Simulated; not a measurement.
# How long does CCSD(T) take for InSiNH4O?

InSiNH4O has 8 atoms, and is taken here as neutral and with spin multiplicity 1. A run at the CCSD(T)/def2-SVP level (92 basis functions) needed 25 s, on 1 thread of an Intel Xeon at 2.5 GHz (Skylake/Cascade Lake). Every run below took under a minute.

Neighbour distances include: In–Si 3.16 Å, In–N 2.17 Å, Si–O 1.71 Å, Si–N 1.69 Å. Single points, run with an electronic-structure code. Settings: core potential. Hardware for each run: 1 thread of an Intel Xeon at 2.5 GHz (Skylake/Cascade Lake).

| Method | Basis | Energy (hartree) | Correlation energy (hartree) | HOMO–LUMO gap (eV) | Dipole (D) | Wall time | Notes |
| --- | --- | --- | --- | --- | --- | --- | --- |
| PBE0 | def2-TZVPD (212 functions) | −611.91371 | – | 5.25 | 0.73 | 31 s | also forces |
| MP2 | def2-TZVPP (210 functions) | −610.81512 | −0.85153 | – | – | 25 s | 11 frozen orbitals |
| CCSD(T) | def2-SVP (92 functions) | −610.26170 | −0.57694 | – | – | 25 s | 11 frozen orbitals |

No ratio to PBE0/def2-TZVPD is drawn for MP2/def2-TZVPP or CCSD(T)/def2-SVP, since the runs differ in settings.

The CCSD(T)/def2-SVP run was launched with `dft run input.yaml --threads 1 --pin off --max-ram 2610MiB --events-out events.jsonl --progress --plain --runs-dir runs`.

Each time is the wall time of a single run on a host shared with other jobs, which makes it rough. The times of the program are those of a development build of December 2026. Unless noted, its times include a search for a lower state from other starts. Results belong to these settings; their convergence is not shown here.
